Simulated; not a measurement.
# What HF and r²SCAN cost for CH9N3Ti

CH9N3Ti has 14 atoms, and is taken here as neutral and with spin multiplicity 3, which need not be its ground state. A run at the r²SCAN-D4/def2-SVP level (132 basis functions) needed 15 s, on 2 threads of an Arm Neoverse V1. Every run below took under a minute.

Neighbour distances: Ti–C 2.37 Å, C–N 1.41 to 1.42 Å, Ti–H 1.71 to 1.74 Å, N–H 1.01 to 1.02 Å. Single points, run with an electronic-structure code. Settings: unrestricted. Each one ran with 2 threads of an Arm Neoverse V1.
- r²SCAN-D4 (def2-SVP, 132 functions; no search from other starts): 15 s; energy −1056.70000 hartree
- HF (STO-3G, 47 functions): 3.3 s; energy −1043.46115 hartree

No ratio is drawn from the two times, since the runs differ in settings.

The r²SCAN-D4/def2-SVP run was launched with `dft run input.yaml --threads 2 --pin off --max-ram 6090MiB --events-out events.jsonl --progress --plain --runs-dir runs`.

Each time is the wall time of a single run on a shared host, where other jobs can slow it. The times of the program are those of a development build of December 2026. Unless noted, its times include a search for a lower state from other starts. The results hold for the settings shown, and need not be converged.
